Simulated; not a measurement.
# How long does HSE06 take for C6H6?

C6H6 (SMILES C1=CC2C3C1C23) has 12 atoms, and is taken here as neutral and with spin multiplicity 3, which need not be its ground state. A run at the HSE06-D3(BJ)-ATM/def2-SVPD level (168 basis functions) needed 2.1 s, on 4 threads of an Arm Neoverse V2. Every run below took under a minute.

Neighbour distances: C–C 1.33 to 1.52 Å, C–H 1.08 Å. Single points with forces, run with an electronic-structure code. Each one ran with 4 threads of an Arm Neoverse V2.
- HSE06-D3(BJ)-ATM (def2-SVPD, 168 functions; unrestricted; density fitting): 2.1 s; energy −231.56089 hartree, dipole 1.00 D
- r²SCAN0 (def2-TZVPD, 276 functions; restricted open-shell): 13 s; energy −231.91843 hartree, dipole 0.98 D

No cost ratio is given, since the runs differ in settings.

The HSE06-D3(BJ)-ATM/def2-SVPD run was launched with `dft run in.yaml --threads 4 --pin off --events-out ev --progress --plain --max-ram 10444MiB`.

Each time is the wall time of a single run on a host shared with other jobs, which makes it rough. The times of the program are those of a development build of December 2026. Unless noted, its times include a search for a lower state from other starts. The results hold for the settings shown, and need not be converged.
